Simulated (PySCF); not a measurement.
# C2H9B2N: results and run times by method

C2H9B2N (SMILES BB(C)NC) has 14 atoms, and is taken here as neutral and with spin multiplicity 1. An NMR calculation at the B3LYP/pcSseg-1 level (130 basis functions) finished in 8.4 s in PySCF, on 1 thread of an Arm Neoverse V2. Every run below took under a minute.

Neighbour distances include: C–N 1.44 Å, B–N 1.40 Å, B–C 1.60 Å, B–B 1.68 Å. NMR calculations, run with PySCF 2.14.0 (with in-house routines). Settings: pcSseg-1 (130 functions); density fitting.

| Method | Mean C shielding (ppm) | Mean H shielding (ppm) | HOMO–LUMO gap (eV) | Wall time | Hardware |
| --- | --- | --- | --- | --- | --- |
| KT2 | 169.4 | 27.72 | 3.81 | 12 s | 1 thread, Arm Neoverse V2 |
| PBE | 165.9 | 27.64 | 3.79 | 12 s | 1 thread, Arm Neoverse V2 |
| B3LYP | 165.2 | 27.99 | 5.66 | 8.4 s | 1 thread, Arm Neoverse V2 |
| PBE0 | 170.3 | 27.81 | 6.11 | 11 s | 1 thread, Arm Neoverse V1 |

On like hardware and at like settings, B3LYP took about 0.69 times as long as PBE. A ratio under one can come from fewer iterations or a quieter host. No ratio to PBE is drawn for PBE0, since the runs differ in hardware.

Times are wall-clock times, each measured once on a shared host, where other jobs can slow it. The results hold for the settings shown, and need not be converged.
